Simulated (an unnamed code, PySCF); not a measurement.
How long does CCSD(T) take for CH3F2InS?

CH3F2InS (SMILES C[S][In]([F])[F]) has 8 atoms, and is taken here as neutral and with spin multiplicity 1. A run at the CCSD(T)/def2-TZVPP level (227 basis functions) took 3.2 min in the unnamed code, on 4 threads of an Arm Neoverse V1.

Neighbour distances: In–S 2.34 Å, In–F 1.93 to 1.94 Å, C–S 1.82 Å, C–H 1.09 Å. Single points, computed with the unnamed code. Settings: core potential. Each run used 4 threads of an Arm Neoverse V1.

Method     Basis                       Energy (hartree)  Correlation energy (hartree)  HOMO–LUMO gap (eV)  Dipole (D)  Wall time  Notes
BLYP-D4    def2-TZVPP (227 functions)  −828.07017        –                             3.19                –           2.3 s
revPBE-D4  def2-TZVPP (227 functions)  −828.04950        –                             3.37                –           2.1 s
B97M-V     def2-TZVPP (227 functions)  −827.96366        –                             3.74                –           9.5 s
r²SCAN-D4  def2-TZVPP (227 functions)  −828.07600        –                             3.77                3.67        5.0 s      also forces
BHLYP-D4   def2-TZVPP (227 functions)  −827.96044        –                             7.35                –           3.2 s
HSE06-D4   def2-TZVPP (227 functions)  −827.74124        –                             4.63                –           3.3 s
PBE0-D4    def2-TZVPP (227 functions)  −827.76050        –                             5.41                –           3.1 s
PBE-QIDH   def2-TZVPP (227 functions)  −827.43695        –                             –                   –           5.5 s      12 frozen orbitals
MP2        def2-QZVPP (413 functions)  −826.86293        −1.39779                      –                   –           17 s       12 frozen orbitals
RPA@PBE    def2-TZVPP (227 functions)  −827.08157        −1.72360                      –                   –           6.5 s      12 frozen orbitals
CCSD(T)    def2-TZVPP (227 functions)  −826.62810        −1.18790                      –                   –           3.2 min    12 frozen orbitals

With matching settings and hardware, PBE-QIDH/def2-TZVPP took about 2.4 times as long as BLYP-D4/def2-TZVPP, RPA@PBE/def2-TZVPP about 2.9 times and CCSD(T)/def2-TZVPP about 86 times. No ratio to BLYP-D4/def2-TZVPP is drawn for r²SCAN-D4/def2-TZVPP or MP2/def2-QZVPP, since the runs differ in settings.

Another geometry was used too. Neighbour distances: In–S 2.44 Å, In–F 2.00 Å, C–S 1.82 Å, C–H 1.09 Å. Single points with forces, computed with PySCF 2.14.0. Settings: def2-TZVP (198 functions); core potential. Hardware for each run: 1 thread of an Intel Xeon at 2.7 GHz.

Method  Energy (hartree)  HOMO–LUMO gap (eV)  Dipole (D)
SVWN5   −824.81453        2.40                3.30
PBE0    −827.74750        4.62                3.04

The CCSD(T)/def2-TZVPP run was launched with:
    dft run in.yaml --threads 4 --pin off --events-out ev --progress --plain --max-ram 10444MiB

Times are wall-clock times, each measured once on a shared host, where other jobs can slow it. The unnamed code was a development build of December 2026, and later builds may differ in speed. Unless noted, its times include a search for a lower state from other starts. The results hold for the settings shown, and need not be converged.
